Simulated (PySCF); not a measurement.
# C2H5BF2SSi: results and run times by method

C2H5BF2SSi (SMILES CC(=S)[SiH2]B(F)F) has 12 atoms, and is taken here as neutral and with spin multiplicity 1. An NMR calculation at the PBE0/pcSseg-1 level (158 basis functions) finished in 14 s in PySCF, on 1 thread of an Arm Neoverse V2. Every run below took under five minutes.

Neighbour distances include: C–S 1.63 Å, Si–C 1.90 Å, B–Si 2.04 Å, B–F 1.32 Å. NMR calculations, run with PySCF 2.14.0 (with in-house routines). Settings: density fitting. Each one ran with 1 thread of an Arm Neoverse V2.
- KT3 (pcSseg-2, 336 functions): 64 s; mean C shielding 8.4 ppm, mean H shielding 27.34 ppm, HOMO–LUMO gap 1.86 eV
- PBE0 (pcSseg-1, 158 functions; continuum solvent, dimethylsulfoxide): 14 s; mean C shielding −5.3 ppm, mean H shielding 27.18 ppm, HOMO–LUMO gap 3.98 eV

No ratio is drawn from the two times, since the runs differ in settings.

Times are wall-clock times, each measured once on a shared host, where other jobs can slow it. Results belong to these settings; their convergence is not shown here.
